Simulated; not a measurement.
# How long does r²SCAN take for GeSiHBr?

GeSiHBr has 4 atoms, and is taken here as neutral and with spin multiplicity 1. A run at the r²SCAN-D4/def2-SVP level (87 basis functions) needed 2.4 s, on 1 thread of an Arm Neoverse V1.

Neighbour distances: Ge–Br 2.57 Å, Si–Br 2.65 Å, Ge–Si 2.43 Å, Ge–H 1.70 Å. Single points, run with an electronic-structure code. Each run used 1 thread of an Arm Neoverse V1.

| Method | Basis | Energy (hartree) | Wall time | Notes |
| --- | --- | --- | --- | --- |
| r²SCAN-D4 | def2-SVP (87 functions) | −4940.51452 | 2.4 s | no search from other starts |
| HF | STO-3G (46 functions) | −4882.52504 | 0.47 s |  |

No cost ratio is given, since the runs differ in settings.

The r²SCAN-D4/def2-SVP run was launched with `dft run input.yaml --threads 1 --pin off --max-ram 2610MiB --events-out events.jsonl --progress --plain --runs-dir runs`.

Each time is the wall time of a single run on a shared host, where other jobs can slow it. The program was a development build of December 2026, and later builds may differ in speed. Unless noted, its times include a search for a lower state from other starts. Results belong to these settings; their convergence is not shown here.
